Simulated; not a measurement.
# The cost of calculations on CH3BF2

CH3BF2 has 7 atoms, and is taken here with a charge of +1 and with spin multiplicity 2. A run at the CCSD(T)/def2-TZVPP level (166 basis functions) finished in 98 s, on 4 threads of an Arm Neoverse V1.

Neighbour distances: B–F 1.32 Å, B–C 1.55 Å, C–H 1.09 Å. Single points, run with an electronic-structure code. Settings: unrestricted. Each run used 4 threads of an Arm Neoverse V1.

| Method | Basis | Energy (hartree) | Correlation energy (hartree) | Wall time | Notes |
| --- | --- | --- | --- | --- | --- |
| PBE-D4 | def2-TZVPP (166 functions) | −263.95320 | – | 2.9 s |  |
| r²SCAN-D4 | def2-TZVPP (166 functions) | −264.11171 | – | 6.5 s |  |
| HF | x2c-TZVPPall (166 functions) | −263.16701 | – | 3.3 s |  |
| B3LYP-D4 | def2-TZVPP (166 functions) | −264.23778 | – | 3.1 s |  |
| PBE0-D4 | def2-TZVPP (166 functions) | −263.95071 | – | 3.2 s |  |
| ωB97M-V | def2-TZVPP (166 functions) | −264.13649 | – | 11 s |  |
| B2PLYP | def2-TZVPP (166 functions) | −264.05488 | – | 4.9 s | 4 frozen orbitals |
| MP2 | def2-QZVPP (318 functions) | −263.78932 | −0.80467 | 21 s | 4 frozen orbitals |
| CCSD(T) | def2-TZVPP (166 functions) | −263.76113 | −0.78889 | 98 s | 4 frozen orbitals |

No ratio to PBE-D4/def2-TZVPP is drawn for the higher levels, because of different settings or searches for a lower state.

The CCSD(T)/def2-TZVPP run was launched with `dft run in.yaml --threads 4 --pin off --events-out ev --progress --plain --max-ram 10444MiB`.

Each time is the wall time of a single run on a shared host, where other jobs can slow it. The program was a development build of December 2026, and later builds may differ in speed. Unless noted, its times include a search for a lower state from other starts. The results hold for the settings shown, and need not be converged.
